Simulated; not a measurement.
# How long does r²SCAN take for CH3ClIn?

CH3ClIn has 6 atoms, and is taken here as neutral and with spin multiplicity 2. A run at the r²SCAN-D4/def2-SVP level (73 basis functions) needed 7.8 s, on 1 thread of an AMD EPYC (Zen 3).

Neighbour distances: In–Cl 2.75 Å, In–C 2.30 Å, C–Cl 1.77 Å, C–H 1.09 Å. No bond of normal length joins CHClIn, H and H, which come within 0.81 Å. Single points, computed with an electronic-structure code. Settings: unrestricted. Each run used 1 thread of an AMD EPYC (Zen 3).

| Method | Basis | Energy (hartree) | Wall time | Notes |
| --- | --- | --- | --- | --- |
| r²SCAN-D4 | def2-SVP (73 functions) | −689.97918 | 7.8 s | no search from other starts; core potential |
| HF | STO-3G (44 functions) | −6176.45659 | 7.2 s |  |

No cost ratio is given, since the runs differ in settings.

The r²SCAN-D4/def2-SVP run was launched with `dft run input.yaml --threads 1 --pin off --max-ram 2610MiB --events-out events.jsonl --progress --plain --runs-dir runs`.

Each time is the wall time of a single run on a host shared with other jobs, which makes it rough. The times of the program are those of a development build of December 2026. Unless noted, its times include a search for a lower state from other starts. The results hold for the settings shown, and need not be converged.
